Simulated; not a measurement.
# WCd15Si16P32 at 2 levels of theory: results, times and hardware

The system is a supercell of composition WCd15Si16P32 with a charge of −1 per cell. A run at the HSE06 level (64 atoms, 1×1×1 shifted k mesh) took 68 s, on one NVIDIA GB300 GPU and 8 threads of an Arm Neoverse V2. Every run below took under five minutes.

Cell: 64 atoms, edges of 11.289, 11.289 and 10.501 Å, angles of 90°, 20.91 Å³ per atom. Single point with forces, populations and analysis of states, run with an electronic-structure code. Settings: plane waves to 420 eV with PAW; a 1×1×1 shifted k mesh; spin-polarised; symmetry off. HSE06 took 68 s on one NVIDIA GB300 GPU and 8 threads of an Arm Neoverse V2. Result: largest force 0.384 eV/Å.

At one k point in this cell, the results of HSE06 may be off.

Starting cell: 64 atoms, edges of 11.289, 11.289 and 10.501 Å, angles of 90°, 20.91 Å³ per atom. Its atoms' positions may differ from those above. Relaxation of the atoms, computed with an electronic-structure code. Further output: populations. Settings: plane waves to 420 eV with PAW; a 1×1×1 shifted k mesh; spin-polarised; symmetry off. PBEsol took 14 s on one NVIDIA GB300 GPU and 8 threads of an Arm Neoverse V2. Result: gap 0.28 eV, net moment 1.00 μB.

The HSE06 run was launched with `dft run in.yaml --threads 8 --pin off --max-ram 118750MiB --runs-dir r --events-out ev --progress --plain --backend cuda --devices 0,`.

Times are wall-clock times, each measured once on a host shared with other jobs, which makes it rough. Other jobs may have used the GPU too. The program was a development build of December 2026, and later builds may differ in speed. With spin, its times can include a search for a lower state. Gaps lie between the cell's highest filled and lowest empty level on the k mesh. Results belong to these settings; their convergence is not shown here.
